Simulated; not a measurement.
# C3H6B2 at 2 levels of theory: results, times and hardware

C3H6B2 has 11 atoms, and is taken here with a charge of −1 and with spin multiplicity 2. A run at the B2GP-PLYP/cc-pVTZ level (234 basis functions) needed 64 s, on 2 threads of an Arm Neoverse V1. Every run below took under five minutes.

Neighbour distances: C–C 1.34 to 1.74 Å, B–C 1.34 to 1.88 Å, C–H 0.75 to 1.20 Å, B–H 1.00 to 1.42 Å. The geometry need not be a minimum. Single point with forces, run with an electronic-structure code. Settings: STO-3G (31 functions); unrestricted. ωB97X-V took 9.0 s on 2 threads of an Arm Neoverse V1. Result: energy −164.91241 hartree.

Another geometry was used too. Neighbour distances: C–C 1.52 to 1.53 Å, B–C 1.52 to 1.99 Å, C–H 0.94 to 1.17 Å, B–H 0.99 to 1.25 Å. The geometry need not be a minimum. Single point with forces, computed with an electronic-structure code. Settings: cc-pVTZ (234 functions); unrestricted. B2GP-PLYP (5 frozen orbitals) took 64 s on 2 threads of an Arm Neoverse V1. Result: energy −167.29894 hartree.

The B2GP-PLYP/cc-pVTZ run was launched with `dft run in.yaml --threads 2 --pin off --events-out ev --progress --plain --max-ram 4352MiB`.

Times are wall-clock times, each measured once on a shared host, where other jobs can slow it. The program was a development build of December 2026, and later builds may differ in speed. Unless noted, its times include a search for a lower state from other starts. Results belong to these settings; their convergence is not shown here.
